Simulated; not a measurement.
How long does RPA@PBE take for BN2H?

BN2H has 4 atoms, and is taken here as neutral and with spin multiplicity 5, which need not be its ground state. A run at the RPA@PBE/cc-pVDZ level (47 basis functions) took 8.5 s, on 1 thread of an Arm Neoverse V2.

Neighbour distances: B–N 1.25 to 1.40 Å, N–H 0.99 Å. Single points, computed with an electronic-structure code. Settings: cc-pVDZ (47 functions). Each one ran with 1 thread of an Arm Neoverse V2.

Method   Energy (hartree)  Correlation energy (hartree)  Wall time  Notes
PBE      −134.40244        –                             8.5 s      unrestricted
r²SCAN   −134.50285        –                             23 s       unrestricted
HF       −133.87672        –                             1.8 s      unrestricted
B3LYP    −134.57487        –                             11 s       unrestricted
PBE0     −134.41506        –                             6.0 s      unrestricted
ωB97M-V  −134.52167        –                             20 s       unrestricted
B2PLYP   −134.43432        –                             9.5 s      3 frozen orbitals; unrestricted
MP2      −134.15942        −0.29402                      3.5 s      no frozen orbitals; restricted open-shell
RPA@PBE  −134.36483        −0.55177                      8.5 s      3 frozen orbitals; unrestricted

No ratio to PBE is drawn for the higher levels, because of different settings or searches for a lower state.

The RPA@PBE run was launched with:
    dft run in.yaml --threads 1 --pin off --events-out ev --progress --plain --max-ram 2393MiB

Each time is the wall time of a single run on a shared host, where other jobs can slow it. The times of the program are those of a development build of December 2026. Unless noted, its times include a search for a lower state from other starts. Results belong to these settings; their convergence is not shown here.
